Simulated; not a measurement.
# How long does CCSD(T) take for C5H7NO?

C5H7NO (SMILES NC1=CCC(O)=C1) has 14 atoms, and is taken here as neutral and with spin multiplicity 1. A run at the CCSD(T)/def2-SVP level (133 basis functions) took 61 s, on 2 threads of an Intel Xeon at 2.5 GHz (Skylake/Cascade Lake). Every run below took under five minutes.

Neighbour distances include: C–O 1.35 Å, C–N 1.39 Å, C–C 1.35 to 1.51 Å, O–H 0.97 Å. Single points, run with an electronic-structure code. Each one ran with 2 threads of an Intel Xeon at 2.5 GHz (Skylake/Cascade Lake).

| Method | Basis | Energy (hartree) | Correlation energy (hartree) | Wall time | Notes |
| --- | --- | --- | --- | --- | --- |
| MP2 | def2-TZVPP (315 functions) | −324.06094 | −1.24614 | 39 s | 7 frozen orbitals |
| CCSD(T) | def2-SVP (133 functions) | −323.54428 | −1.09774 | 61 s | 7 frozen orbitals |

No cost ratio is given, since the runs differ in settings.

Another geometry was used too. Neighbour distances include: C–O 1.36 Å, C–N 1.38 Å, C–C 1.34 to 1.50 Å, O–H 0.96 Å. Single point, computed with an electronic-structure code. Settings: def2-SVP (133 functions); no search from other starts. r²SCAN-D4 took 5.4 s on 2 threads of an Intel Xeon at 2.5 GHz (Skylake/Cascade Lake). Result: energy −324.26439 hartree, HOMO–LUMO gap 3.77 eV.

The CCSD(T)/def2-SVP run was launched with `dft run input.yaml --threads 2 --pin off --max-ram 5220MiB --events-out events.jsonl --progress --plain --runs-dir runs`.

Each time is the wall time of a single run on a shared host, where other jobs can slow it. The program was a development build of December 2026, and later builds may differ in speed. Unless noted, its times include a search for a lower state from other starts. The results hold for the settings shown, and need not be converged.
